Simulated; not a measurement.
# Timings for YNi2: PBEsol and r²SCAN

The system is a crystal of composition YNi2. A relaxation of cell and atoms at the r²SCAN level (6 atoms, 8×8×8 k mesh) needed 2.2 min, on 2 threads of an Arm Neoverse V2. Every run below took under five minutes.

Starting cell: 6 atoms, space group Fd-3m, edges of 5.070 Å, angles of 60°, 15.36 Å³ per atom. Relaxations of cell and atoms, run with an electronic-structure code. Settings: an 8×8×8 k mesh; spin-polarised.

| Method | Basis | Relaxed volume (Å³/atom) | Gap (eV) | Wall time | Hardware | Notes |
| --- | --- | --- | --- | --- | --- | --- |
| PBEsol | PAW, 420 eV | 14.73 | none | 77 s | 2 threads, Arm Neoverse V1 |  |
| r²SCAN | PAW, 500 eV | 15.06 | none | 2.2 min | 2 threads, Arm Neoverse V2 | also populations |

No cost ratio is given, since the runs differ in hardware and settings.

The r²SCAN run was launched with `dft run input.yaml --threads 2 --pin off --max-ram 5120MiB --backend cpu --events-out ev --progress --plain --runs-dir out`.

Times are wall-clock times, each measured once on a shared host, where other jobs can slow it. The program was a development build of December 2026, and later builds may differ in speed. With spin, its times can include a search for a lower state. Some runs may not have reached the lowest state. The results hold for the settings shown, and need not be converged.
